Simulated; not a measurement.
C2H2AlFTe: results and run times by method

C2H2AlFTe has 7 atoms, and is taken here as neutral and with spin multiplicity 1. A run at the CCSD(T)/def2-SVP level (96 basis functions) took 40 s, on 1 thread of an AMD EPYC (Zen 3).

Neighbour distances include: Al–Te 2.53 Å, C–Te 2.21 Å, Al–F 1.66 Å, Al–C 1.92 to 2.45 Å. Single points, computed with an electronic-structure code. Settings: core potential. Each one ran with 1 thread of an AMD EPYC (Zen 3).

Method   Basis                       Energy (hartree)  Correlation energy (hartree)  HOMO–LUMO gap (eV)  Dipole (D)  Wall time  Notes
PBE0     def2-TZVPD (234 functions)  −687.57381        –                             4.60                1.67        45 s       also forces
MP2      def2-TZVPP (213 functions)  −686.50649        −1.09611                      –                   –           29 s       12 frozen orbitals
CCSD(T)  def2-SVP (96 functions)     −685.76446        −0.66684                      –                   –           40 s       12 frozen orbitals

No ratio to PBE0/def2-TZVPD is drawn for MP2/def2-TZVPP or CCSD(T)/def2-SVP, since the runs differ in settings.

The CCSD(T)/def2-SVP run was launched with:
    dft run input.yaml --threads 1 --pin off --max-ram 2610MiB --events-out events.jsonl --progress --plain --runs-dir runs

Times are wall-clock times, each measured once on a shared host, where other jobs can slow it. The program was a development build of December 2026, and later builds may differ in speed. Unless noted, its times include a search for a lower state from other starts. The results hold for the settings shown, and need not be converged.
